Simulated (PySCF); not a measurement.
# What KT2 and PBE0 cost for C6H9F3P

C6H9F3P (SMILES C=C[PH+](CC)C(F)=C(F)F) has 19 atoms, and is taken here with a charge of +1 and with spin multiplicity 1. An NMR calculation at the PBE0/pcSseg-1 level (222 basis functions) took 49 s in PySCF, on 1 thread of an Arm Neoverse V1.

Neighbour distances include: C–P 1.78 to 1.81 Å, C–F 1.28 to 1.33 Å, C–C 1.34 to 1.52 Å, P–H 1.41 Å. NMR calculations, computed with PySCF 2.14.0 (with in-house routines). Settings: pcSseg-1 (222 functions); density fitting. Each one ran with 1 thread of an Arm Neoverse V1.

| Method | Mean C shielding (ppm) | Mean H shielding (ppm) | HOMO–LUMO gap (eV) | Wall time | Notes |
| --- | --- | --- | --- | --- | --- |
| KT2 | 90.2 | 27.10 | 4.04 | 62 s |  |
| PBE0 | 86.1 | 27.08 | 6.48 | 49 s | continuum solvent, chloroform |

No cost ratio is given, since the runs differ in settings.

Times are wall-clock times, each measured once on a host shared with other jobs, which makes it rough. The results hold for the settings shown, and need not be converged.
